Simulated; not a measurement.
# SnNH2F: results and run times by method

SnNH2F has 5 atoms, and is taken here with a charge of +1 and with spin multiplicity 2. A run at the MP2/def2-TZVPP level (140 basis functions) took 12 s, on 1 thread of an Arm Neoverse V2. Every run below took under a minute.

Neighbour distances: Sn–F 1.93 Å, Sn–N 2.39 Å, N–H 1.03 Å. Single points, run with an electronic-structure code. Settings: def2-TZVPP (140 functions); unrestricted; core potential. Each one ran with 1 thread of an Arm Neoverse V2.

| Method | Energy (hartree) | Correlation energy (hartree) | Wall time | Notes |
| --- | --- | --- | --- | --- |
| PBE | −369.74483 | – | 4.5 s |  |
| r²SCAN | −369.91488 | – | 9.9 s |  |
| HF | −368.25735 | – | 18 s |  |
| B3LYP | −369.98263 | – | 6.6 s |  |
| ωB97M-V | −369.80930 | – | 20 s |  |
| MP2 | −368.97473 | −0.71737 | 12 s | 6 frozen orbitals |

No ratio to PBE is drawn for the higher levels, because of searches for a lower state.

The MP2 run was launched with `dft run run.yaml --threads 1 --pin off --max-ram 3480MiB --events-out events.jsonl --progress --plain --runs-dir runs`.

Each time is the wall time of a single run on a host shared with other jobs, which makes it rough. The program was a development build of December 2026, and later builds may differ in speed. Unless noted, its times include a search for a lower state from other starts. The results hold for the settings shown, and need not be converged.
